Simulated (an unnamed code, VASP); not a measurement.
# CsAg3Te2 at 2 levels of theory: results, times and hardware

The system is a crystal of composition CsAg3Te2. A relaxation of cell and atoms at the r²SCAN+rVV10 level (12 atoms, 6×6×4 k mesh) needed 3.5 min in the unnamed code, on 4 threads of an Intel Xeon 6975P-C (Granite Rapids).

Starting cell: 12 atoms, space group C2/m, edges of 8.935, 8.935 and 9.404 Å, angles of 111.1°, 111.1° and 29.4°, 28.56 Å³ per atom. Relaxation of cell and atoms, run with the unnamed code. Settings: plane waves to 500 eV with PAW; a 6×6×4 k mesh; no spin polarisation. r²SCAN+rVV10 took 3.5 min on 4 threads of an Intel Xeon 6975P-C (Granite Rapids). Result: relaxed volume 29.36 Å³/atom, gap 0.69 eV.

The cell is the same as at the start above. Single point with forces, stress and fields on a grid, run with VASP 6.6.1. Settings: plane waves to 500 eV with PAW (Ag, Cs_sv, Te); a 6×6×2 k mesh; no spin polarisation; PBEsol, with 1 MPI rank on an Intel Xeon. Result: gap 0.27 eV, pressure 0.0 GPa, largest force 0.011 eV/Å.

The r²SCAN+rVV10 run was launched with `dft run input.yaml --threads 4 --pin off --max-ram 4608MiB --backend cpu --events-out ev --progress --plain --runs-dir out`.

Times are wall-clock times, each measured once on a host shared with other jobs, which makes it rough. The times of the unnamed code are those of a development build of December 2026. Gaps are read on the k mesh, which can miss the band edges. Results belong to these settings; their convergence is not shown here.
